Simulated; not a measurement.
# Timings for LiSiH3SO: PBE, CCSD(T) and more

LiSiH3SO has 7 atoms, and is taken here as neutral and with spin multiplicity 1. A run at the CCSD(T)/def2-TZVPP level (176 basis functions) took 10 s, on 2 threads of an AMD EPYC 9R45 (Zen 5).

Neighbour distances include: Si–S 2.14 Å, S–O 1.62 Å, Li–S 2.26 Å, Li–O 1.72 Å. Single points, run with an electronic-structure code. Settings: def2-TZVPP (176 functions). Each run used 2 threads of an AMD EPYC 9R45 (Zen 5).

| Method | Energy (hartree) | Correlation energy (hartree) | HOMO–LUMO gap (eV) | Wall time | Notes |
| --- | --- | --- | --- | --- | --- |
| PBE-D4 | −771.90431 | – | – | 0.80 s |  |
| r²SCAN-D4 | −772.22826 | – | – | 1.4 s |  |
| B3LYP-D4 | −772.38019 | – | – | 1.0 s |  |
| PBE0-D4 | −771.96351 | – | 4.59 | 0.95 s |  |
| ωB97M-V | −772.24413 | – | – | 3.0 s |  |
| CCSD(T) | −771.25205 | −0.64818 | – | 10 s | 11 frozen orbitals |

At the same numerical settings on the same kind of machine, ωB97M-V took about 2.2 times as long as r²SCAN-D4, and CCSD(T) about 7.4 times. No ratio to r²SCAN-D4 is drawn for PBE0-D4, because of a very short run.

The CCSD(T) run was launched with `dft run in.yaml --threads 2 --pin off --events-out ev --progress --plain --max-ram 4352MiB`.

Times are wall-clock times, each measured once on a host shared with other jobs, which makes it rough. The times of the program are those of a development build of December 2026. Unless noted, its times include a search for a lower state from other starts. The results hold for the settings shown, and need not be converged.
